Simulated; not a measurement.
# C2H9AlAs at 2 levels of theory: results, times and hardware

C2H9AlAs (SMILES [AlH2][CH2]C[AsH3+]) has 13 atoms, and is taken here with a charge of +1 and with spin multiplicity 1. A run at the r²SCAN-D4/def2-SVP level (123 basis functions) took 1.3 s, on 2 threads of an Intel Xeon Gold 6455B (Sapphire Rapids). Every run below took under ten seconds.

Neighbour distances include: C–As 1.97 Å, Al–C 2.02 Å, C–C 1.54 Å, As–H 1.47 Å. Single points, computed with an electronic-structure code. Hardware for each run: 2 threads of an Intel Xeon Gold 6455B (Sapphire Rapids).
- r²SCAN-D4 (def2-SVP, 123 functions; no search from other starts): 1.3 s; energy −2559.12266 hartree
- HF (STO-3G, 46 functions): 0.20 s; energy −2528.17809 hartree

No ratio is drawn from the two times, since the runs differ in settings.

The r²SCAN-D4/def2-SVP run was launched with `dft run input.yaml --threads 2 --pin off --max-ram 4350MiB --events-out events.jsonl --progress --plain --runs-dir runs`.

Times are wall-clock times, each measured once on a shared host, where other jobs can slow it. The program was a development build of December 2026, and later builds may differ in speed. Unless noted, its times include a search for a lower state from other starts. The results hold for the settings shown, and need not be converged.
